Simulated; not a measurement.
# How long does HSE06 take for TaGa14N16?

The system is a supercell of composition TaGa14N16 with a charge of −1 per cell. A run at the HSE06 level (31 atoms, 1×1×1 shifted k mesh) finished in 21 s, on 8 threads of an Intel Xeon Platinum 8488C (Sapphire Rapids). Every run below took under a minute.

Cell: 31 atoms, edges of 6.437, 6.437 and 10.487 Å, angles of 90°, 90° and 120°, 12.14 Å³ per atom. Single points with forces, computed with an electronic-structure code. Settings: no spin polarisation. Each run used 8 threads of an Intel Xeon Platinum 8488C (Sapphire Rapids).
- LDA (plane waves to 420 eV with PAW (an earlier set); 1×1×1 shifted mesh): 1.6 s; gap 1.55 eV, largest force 0.399 eV/Å
- PBE (plane waves to 420 eV with PAW (an earlier set); 2×2×2 shifted mesh): 3.7 s; gap 1.39 eV, largest force 0.527 eV/Å
- r²SCAN (plane waves to 500 eV with PAW (an earlier set); 1×1×1 shifted mesh): 2.8 s; gap 1.93 eV, largest force 0.313 eV/Å
- HSE06 (plane waves to 420 eV with PAW (an earlier set); 1×1×1 shifted mesh): 21 s; gap 2.86 eV, largest force 0.330 eV/Å

At the same numerical settings on the same kind of machine, HSE06 took about 13 times as long as LDA. No ratio to LDA is drawn for r²SCAN, since the runs differ in settings. From LDA to HSE06 the gap goes from 1.55 to 2.86 eV. At one k point in this cell, the results of HSE06 may be off.

The HSE06 run was launched with `dft run input.yaml --threads 8 --pin off --max-ram 18841MiB --backend cpu --events-out ev --progress --plain --runs-dir out`.

Times are wall-clock times, each measured once on a host shared with other jobs, which makes it rough. The program was a development build of December 2026, and later builds may differ in speed. Gaps lie between the cell's highest filled and lowest empty level on the k mesh. The 1×1×1 mesh is coarse, and a denser one would cost more. The results hold for the settings shown, and need not be converged.
